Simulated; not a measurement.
C3H9B2N at 8 levels of theory: results, times and hardware

C3H9B2N (SMILES CN1BCBC1) has 15 atoms, and is taken here as neutral and with spin multiplicity 1. A run at the CCSD(T)/def2-TZVPP level (312 basis functions) needed 18 min, on 4 threads of an Arm Neoverse V1.

Neighbour distances include: C–N 1.44 to 1.46 Å, B–N 1.40 Å, B–C 1.56 to 1.58 Å, C–H 1.09 to 1.10 Å. Single points, run with an electronic-structure code. Hardware for each run: 4 threads of an Arm Neoverse V1.

Method     Basis                       Energy (hartree)  Correlation energy (hartree)  HOMO–LUMO gap (eV)  Dipole (D)  Wall time  Notes
PBE-D4     def2-TZVPP (312 functions)  −223.98142        –                             4.06                1.35        3.9 s      also forces
r²SCAN-D4  def2-TZVPP (312 functions)  −224.15492        –                             4.64                1.28        7.0 s      also forces
B3LYP-D4   def2-TZVPP (312 functions)  −224.33034        –                             5.86                1.27        7.5 s      also forces
PBE0-D4    def2-TZVPP (312 functions)  −224.02130        –                             6.30                –           3.9 s
ωB97X-V    def2-TZVPP (312 functions)  −224.23649        –                             10.87               –           11 s
B2PLYP     def2-TZVPP (312 functions)  −224.08248        –                             –                   –           8.5 s      6 frozen orbitals
MP2        def2-QZVPP (612 functions)  −223.75725        −0.97537                      –                   –           41 s       6 frozen orbitals
CCSD(T)    def2-TZVPP (312 functions)  −223.78252        −1.01108                      –                   –           18 min     6 frozen orbitals

With matching settings and hardware, r²SCAN-D4/def2-TZVPP took about 1.8 times as long as PBE-D4/def2-TZVPP, and B3LYP-D4/def2-TZVPP about 1.9 times. No ratio to PBE-D4/def2-TZVPP is drawn for the other higher levels, since the runs differ in settings.

The CCSD(T)/def2-TZVPP run was launched with:
    dft run in.yaml --threads 4 --pin off --events-out ev --progress --plain --max-ram 10444MiB

Each time is the wall time of a single run on a host shared with other jobs, which makes it rough. The times of the program are those of a development build of December 2026. Unless noted, its times include a search for a lower state from other starts. Results belong to these settings; their convergence is not shown here.
